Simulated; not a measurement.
# What PBE0 and CCSD(T) cost for CH4AuO

CH4AuO (SMILES [CH3][Au-][OH]) has 7 atoms, and is taken here with a charge of −1 and with spin multiplicity 1. A run at the CCSD(T)/def2-SVPD level (110 basis functions) took 18 s, on 2 threads of an Arm Neoverse V2.

Neighbour distances: Au–O 2.07 Å, Au–C 2.04 Å, O–H 0.96 Å, C–H 1.11 Å. Single points, computed with an electronic-structure code. Settings: core potential. Each one ran with 2 threads of an Arm Neoverse V2.

| Method | Basis | Energy (hartree) | Correlation energy (hartree) | HOMO–LUMO gap (eV) | Wall time | Notes |
| --- | --- | --- | --- | --- | --- | --- |
| PBE0 | def2-TZVPD (156 functions) | −251.44865 | – | 5.37 | 2.6 s | also forces |
| MP2 | def2-TZVPPD (204 functions) | −251.03626 | −1.12060 | – | 2.8 s | 2 frozen orbitals |
| CCSD(T) | def2-SVPD (110 functions) | −250.57413 | −0.79877 | – | 18 s | 2 frozen orbitals |

No ratio to PBE0/def2-TZVPD is drawn for MP2/def2-TZVPPD or CCSD(T)/def2-SVPD, since the runs differ in settings.

The CCSD(T)/def2-SVPD run was launched with `dft run input.yaml --threads 2 --pin off --max-ram 4350MiB --events-out events.jsonl --progress --plain --runs-dir runs`.

Times are wall-clock times, each measured once on a shared host, where other jobs can slow it. The program was a development build of December 2026, and later builds may differ in speed. Unless noted, its times include a search for a lower state from other starts. The results hold for the settings shown, and need not be converged.
